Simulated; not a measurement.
# How long does r²SCAN take for Fe2N?

The system is a crystal of composition Fe2N. A run at the r²SCAN level (3 atoms, 18×18×10 k mesh) needed 23 s, on 1 thread of an AMD EPYC 7B13 (Zen 3).

Cell: 3 atoms, space group P-6m2, edges of 2.616, 2.616 and 4.710 Å, angles of 90°, 90° and 120°, 9.30 Å³ per atom. Single points with forces and stress, run with an electronic-structure code. Settings: an 18×18×10 k mesh; no spin polarisation. Hardware for each run: 1 thread of an AMD EPYC 7B13 (Zen 3).
- PBE (plane waves to 420 eV with PAW): 10 s; no gap, pressure −7.0 GPa, largest force 0.131 eV/Å
- r²SCAN (plane waves to 500 eV with PAW): 23 s; no gap, pressure −14.0 GPa, largest force 0.209 eV/Å

No cost ratio is given, since the runs differ in settings.

The r²SCAN run was launched with `dft run input.yaml --threads 1 --pin off --max-ram 2560MiB --backend cpu --events-out ev --progress --plain --runs-dir out`.

Each time is the wall time of a single run on a shared host, where other jobs can slow it. The times of the program are those of a development build of December 2026. The results hold for the settings shown, and need not be converged.
